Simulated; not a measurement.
# What PBE and HSE06 cost for ZnIn16P16

The system is a supercell of composition ZnIn16P16 with a charge of +1 per cell. A run at the HSE06 level (33 atoms, 1×1×1 shifted k mesh) finished in 2.1 min, on 8 threads of an Intel Xeon Platinum 8488C (Sapphire Rapids), building on an earlier run.

Cell: 33 atoms, edges of 10.233 Å, angles of 109.5°, 25.00 Å³ per atom. Single points with forces, computed with an electronic-structure code. Settings: a 1×1×1 shifted k mesh; spin-polarised; total moment held. Hardware for each run: 8 threads of an Intel Xeon Platinum 8488C (Sapphire Rapids).
- PBE (plane waves to 550 eV with PAW (an earlier set)): 13 s; gap 0.27 eV, largest force 0.007 eV/Å, net moment 1.00 μB
- r²SCAN (plane waves to 500 eV with PAW (an earlier set)): 22 s; gap 0.54 eV, largest force 0.098 eV/Å, net moment 1.00 μB
- HSE06 (plane waves to 420 eV with PAW (an earlier set); started from an earlier run; also populations, field gradients and analysis of states): 2.1 min; largest force 0.078 eV/Å

No ratio to PBE is drawn for r²SCAN or HSE06, since the runs differ in settings. At one k point in this cell, the results of HSE06 may be off.

The HSE06 run was launched with `dft run input.yaml --threads 8 --pin off --max-ram 18841MiB --backend cpu --events-out ev --progress --plain --runs-dir out`.

Each time is the wall time of a single run on a host shared with other jobs, which makes it rough. The times of the program are those of a development build of December 2026. With spin, its times can include a search for a lower state. Gaps lie between the cell's highest filled and lowest empty level on the k mesh. The 1×1×1 mesh is coarse, and a denser one would cost more. Results belong to these settings; their convergence is not shown here.
